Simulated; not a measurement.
# How long does CCSD(T) take for C2H6FNO?

C2H6FNO (SMILES NC(F)CO) has 11 atoms, and is taken here as neutral and with spin multiplicity 1. A run at the CCSD(T)/def2-TZVPP level (239 basis functions) took 2.4 min, on 4 threads of an Arm Neoverse V1. Every run below took under five minutes.

Neighbour distances include: C–F 1.43 Å, C–O 1.41 Å, C–N 1.40 Å, C–C 1.51 Å. Single points, run with an electronic-structure code. Each run used 4 threads of an Arm Neoverse V1.

| Method | Basis | Energy (hartree) | Correlation energy (hartree) | HOMO–LUMO gap (eV) | Dipole (D) | Wall time | Notes |
| --- | --- | --- | --- | --- | --- | --- | --- |
| BLYP-D4 | def2-TZVPP (239 functions) | −309.70936 | – | 6.22 | – | 1.6 s |  |
| revPBE-D4 | def2-TZVPP (239 functions) | −309.69739 | – | 6.36 | – | 1.6 s |  |
| B97M-V | def2-TZVPP (239 functions) | −309.70557 | – | 7.10 | – | 7.5 s |  |
| r²SCAN-D4 | def2-TZVPP (239 functions) | −309.62057 | – | 7.39 | 0.78 | 3.8 s | also forces |
| HSE06-D4 | def2-TZVPP (239 functions) | −309.43291 | – | 8.04 | – | 2.5 s |  |
| LC-ωPBE | def2-TZVPP (239 functions) | −309.60223 | – | 13.83 | – | 2.0 s |  |
| PBE0-D4 | def2-TZVPP (239 functions) | −309.44823 | – | 8.82 | – | 2.2 s |  |
| PBE-QIDH | def2-TZVPP (239 functions) | −309.40257 | – | – | – | 4.5 s | 5 frozen orbitals |
| MP2 | def2-QZVPP (465 functions) | −309.25212 | −1.12816 | – | – | 19 s | 5 frozen orbitals |
| RPA@PBE | def2-TZVPP (239 functions) | −309.69333 | −1.64002 | – | – | 4.4 s | 5 frozen orbitals |
| CCSD(T) | def2-TZVPP (239 functions) | −309.22218 | −1.11232 | – | – | 2.4 min | 5 frozen orbitals |

At the same numerical settings on the same kind of machine, PBE-QIDH/def2-TZVPP took about 2.7 times as long as BLYP-D4/def2-TZVPP, RPA@PBE/def2-TZVPP about 2.6 times and CCSD(T)/def2-TZVPP about 87 times. No ratio to BLYP-D4/def2-TZVPP is drawn for r²SCAN-D4/def2-TZVPP or MP2/def2-QZVPP, since the runs differ in settings.

The CCSD(T)/def2-TZVPP run was launched with `dft run in.yaml --threads 4 --pin off --events-out ev --progress --plain --max-ram 10444MiB`.

Times are wall-clock times, each measured once on a shared host, where other jobs can slow it. The times of the program are those of a development build of December 2026. Unless noted, its times include a search for a lower state from other starts. Results belong to these settings; their convergence is not shown here.
